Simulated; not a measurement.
# CH3CuOSn at 2 levels of theory: results, times and hardware

CH3CuOSn has 7 atoms, and is taken here as neutral and with spin multiplicity 1. A run at the r²SCAN-D4/def2-SVP level (100 basis functions) needed 2.0 s, on 2 threads of an Arm Neoverse V2. Every run below took under ten seconds.

Neighbour distances include: Sn–C 2.29 Å, Cu–O 1.75 Å, Cu–C 2.05 Å, C–O 1.27 Å. Single points, run with an electronic-structure code. Each one ran with 2 threads of an Arm Neoverse V2.

| Method | Basis | Energy (hartree) | Wall time | Notes |
| --- | --- | --- | --- | --- |
| r²SCAN-D4 | def2-SVP (100 functions) | −1969.55358 | 2.0 s | no search from other starts; core potential |
| HF | STO-3G (58 functions) | −7696.46909 | 3.6 s |  |

No ratio is drawn from the two times, since the runs differ in settings.

The r²SCAN-D4/def2-SVP run was launched with `dft run input.yaml --threads 2 --pin off --max-ram 4350MiB --events-out events.jsonl --progress --plain --runs-dir runs`.

Each time is the wall time of a single run on a host shared with other jobs, which makes it rough. The times of the program are those of a development build of December 2026. Unless noted, its times include a search for a lower state from other starts. Results belong to these settings; their convergence is not shown here.
